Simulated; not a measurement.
# How long does CCSD(T) take for BSiNH5?

BSiNH5 (SMILES [BH][SiH2]N) has 8 atoms, and is taken here as neutral and with spin multiplicity 2. A run at the CCSD(T)/def2-TZVPP level (174 basis functions) needed 1.9 min, on 2 threads of an Arm Neoverse V2.

Neighbour distances include: Si–N 1.72 Å, B–Si 1.97 Å, Si–H 1.49 to 1.51 Å, N–H 1.01 Å. Single points, run with an electronic-structure code. Settings: def2-TZVPP (174 functions); unrestricted. Each one ran with 2 threads of an Arm Neoverse V2.

| Method | Energy (hartree) | Correlation energy (hartree) | Wall time | Notes |
| --- | --- | --- | --- | --- |
| PBE-D4 | −371.79226 | – | 4.4 s |  |
| r²SCAN-D4 | −371.98329 | – | 11 s |  |
| B3LYP-D4 | −372.09828 | – | 6.0 s |  |
| PBE0-D4 | −371.83548 | – | 6.0 s |  |
| ωB97M-V | −371.98832 | – | 33 s |  |
| CCSD(T) | −371.43056 | −0.47039 | 1.9 min | 7 frozen orbitals |

No ratio to PBE-D4 is drawn for the higher levels, because of different settings or searches for a lower state.

The CCSD(T) run was launched with `dft run in.yaml --threads 2 --pin off --events-out ev --progress --plain --max-ram 4352MiB`.

Times are wall-clock times, each measured once on a shared host, where other jobs can slow it. The program was a development build of December 2026, and later builds may differ in speed. Unless noted, its times include a search for a lower state from other starts. The results hold for the settings shown, and need not be converged.
